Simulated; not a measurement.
C2H18N6Ni at 7 levels of theory: results, times and hardware

C2H18N6Ni has 27 atoms, and is taken here with a charge of +2 and with spin multiplicity 3, which need not be its ground state. A run at the RPA@PBE/def2-SVP level (233 basis functions) took 24 s, on 4 threads of an Arm Neoverse V1, building on an earlier run.

Neighbour distances include: Ni–N 2.06 to 2.16 Å, C–N 1.17 Å, C–C 1.45 Å, N–H 1.03 Å. Single points, run with an electronic-structure code. Settings: unrestricted; no search from other starts. Hardware for each run: 4 threads of an Arm Neoverse V1.

Method     Basis                       Energy (hartree)  Correlation energy (hartree)  Wall time  Notes
PBE-D4     def2-SVP (233 functions)    −1922.25567       –                             8.5 s      started from an earlier run
r²SCAN-D4  def2-TZVP (401 functions)   −1923.45374       –                             33 s       started from an earlier run
HF         def2-TZVP (401 functions)   −1919.62709       –                             90 s       started from an earlier run
B3LYP      def2-mTZVP (239 functions)  −1923.69525       –                             23 s
PBE0-D4    def2-SVP (233 functions)    −1922.30844       –                             16 s       started from an earlier run
MP2        def2-SVP (233 functions)    −1920.67144       −1.70181                      23 s       13 frozen orbitals; started from an earlier run
RPA@PBE    def2-SVP (233 functions)    −1921.54464       −2.73565                      24 s       13 frozen orbitals; started from an earlier run

No ratio to PBE-D4/def2-SVP is drawn for the higher levels, because of different settings or a start from an earlier run.

The RPA@PBE/def2-SVP run was launched with:
    dft run in.yaml --threads 4 --pin off --events-out ev --progress --plain --max-ram 9574MiB

Times are wall-clock times, each measured once on a host shared with other jobs, which makes it rough. The program was a development build of December 2026, and later builds may differ in speed. Results belong to these settings; their convergence is not shown here.
